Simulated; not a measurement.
What PBE and r²SCAN cost for B2O3

The system is a crystal of composition B2O3. A run at the r²SCAN level (10 atoms, 6×6×6 k mesh) needed 51 s, on 4 threads of an Arm Neoverse V2.

Cell: 10 atoms, space group I2_13, edges of 5.985 Å, angles of 109.5°, 16.50 Å³ per atom. Single points, run with an electronic-structure code. Settings: a 6×6×6 k mesh; no spin polarisation. Each one ran with 4 threads of an Arm Neoverse V2.

Method  Basis        Gap (eV)  Pressure (GPa)  Largest force (eV/Å)  Wall time  Notes
PBE     PAW, 420 eV  6.03      –               –                     4.9 s      started from an earlier run; also analysis of states
PBEsol  PAW, 420 eV  6.05      −1.3            0.160                 44 s       also forces, stress, bands on a path, DOS, Bader charges, populations and fields on a grid
r²SCAN  PAW, 500 eV  6.73      −2.5            0.281                 51 s       also forces, stress, bands on a path, DOS, Bader charges and populations

No ratio to PBE is drawn for r²SCAN, since the runs differ in settings.

The r²SCAN run was launched with:
    dft run input.yaml --threads 4 --pin off --max-ram 8192MiB --backend cpu --events-out ev --progress --plain --runs-dir out

Times are wall-clock times, each measured once on a host shared with other jobs, which makes it rough. The times of the program are those of a development build of December 2026. Gaps are read on the k mesh, which can miss the band edges. The results hold for the settings shown, and need not be converged.
